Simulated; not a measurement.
# How long does HSE06 take for BaCdO2?

The system is a crystal of composition BaCdO2. A run at the HSE06 level (4 atoms, 4×4×2 k mesh) needed 14 s, on 4 threads of an Arm Neoverse V2. Every run below took under a minute.

Cell: 4 atoms, space group P4/mmm, edges of 3.684, 3.684 and 5.145 Å, angles of 90°, 17.46 Å³ per atom. Single points with forces, stress and fields on a grid, computed with an electronic-structure code. Settings: plane waves to 420 eV with PAW; no spin polarisation. Hardware for each run: 4 threads of an Arm Neoverse V2.

| Method | k mesh | Gap (eV) | Pressure (GPa) | Wall time |
| --- | --- | --- | --- | --- |
| PBEsol | 6×6×4 | none | −2.0 | 1.5 s |
| HSE06 | 4×4×2 | 0.19 | −0.3 | 14 s |

No ratio is drawn from the two times, since the runs differ in settings.

The HSE06 run was launched with `dft run input.yaml --threads 4 --pin off --max-ram 3686MiB --backend cpu --events-out ev --progress --plain --runs-dir out`.

Each time is the wall time of a single run on a shared host, where other jobs can slow it. The program was a development build of December 2026, and later builds may differ in speed. Gaps are read on the k mesh, which can miss the band edges. The results hold for the settings shown, and need not be converged.
